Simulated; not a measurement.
# How long does CCSD(T) take for CH2ClFTe?

CH2ClFTe (SMILES FC(Cl)[TeH]) has 6 atoms, and is taken here as neutral and with spin multiplicity 1. A run at the CCSD(T)/def2-TZVPP level (182 basis functions) took 2.1 min, on 2 threads of an Arm Neoverse V1.

Neighbour distances include: C–Te 2.17 Å, C–Cl 1.76 Å, C–F 1.36 Å, Te–H 1.66 Å. Single points, computed with an electronic-structure code. Settings: core potential. Each one ran with 2 threads of an Arm Neoverse V1.

| Method | Basis | Energy (hartree) | Correlation energy (hartree) | HOMO–LUMO gap (eV) | Dipole (D) | Wall time | Notes |
| --- | --- | --- | --- | --- | --- | --- | --- |
| LDA | def2-TZVPP (182 functions) | −864.55968 | – | 3.24 | – | 1.4 s |  |
| BLYP-D4 | def2-TZVPP (182 functions) | −867.35901 | – | 3.20 | – | 2.4 s |  |
| B97M-V | def2-TZVPP (182 functions) | −867.25787 | – | 3.69 | – | 12 s |  |
| r²SCAN-D4 | def2-TZVPP (182 functions) | −867.43664 | – | 3.67 | 1.42 | 6.5 s | also forces |
| HSE06-D4 | def2-TZVPP (182 functions) | −867.13165 | – | 4.41 | – | 3.9 s |  |
| PBE0-D4 | def2-TZVPP (182 functions) | −867.14740 | – | 5.18 | – | 3.5 s |  |
| r²SCAN0-D4 | def2-TZVPP (182 functions) | −867.38477 | – | 5.42 | – | 7.0 s |  |
| B2PLYP | def2-TZVPP (182 functions) | −867.02879 | – | – | – | 6.5 s | 11 frozen orbitals |
| MP2 | def2-QZVPP (326 functions) | −866.32026 | −1.28920 | – | – | 18 s | 11 frozen orbitals |
| RPA@PBE | def2-TZVPP (182 functions) | −866.51126 | −1.55431 | – | – | 6.0 s | 11 frozen orbitals |
| CCSD(T) | def2-TZVPP (182 functions) | −866.12139 | −1.11118 | – | – | 2.1 min | 11 frozen orbitals |

On like hardware and at like settings, B2PLYP/def2-TZVPP took about 4.8 times as long as LDA/def2-TZVPP, RPA@PBE/def2-TZVPP about 4.5 times and CCSD(T)/def2-TZVPP about 93 times. No ratio to LDA/def2-TZVPP is drawn for r²SCAN-D4/def2-TZVPP or MP2/def2-QZVPP, since the runs differ in settings.

The CCSD(T)/def2-TZVPP run was launched with `dft run in.yaml --threads 2 --pin off --events-out ev --progress --plain --max-ram 4352MiB`.

Each time is the wall time of a single run on a shared host, where other jobs can slow it. The times of the program are those of a development build of December 2026. Unless noted, its times include a search for a lower state from other starts. The results hold for the settings shown, and need not be converged.
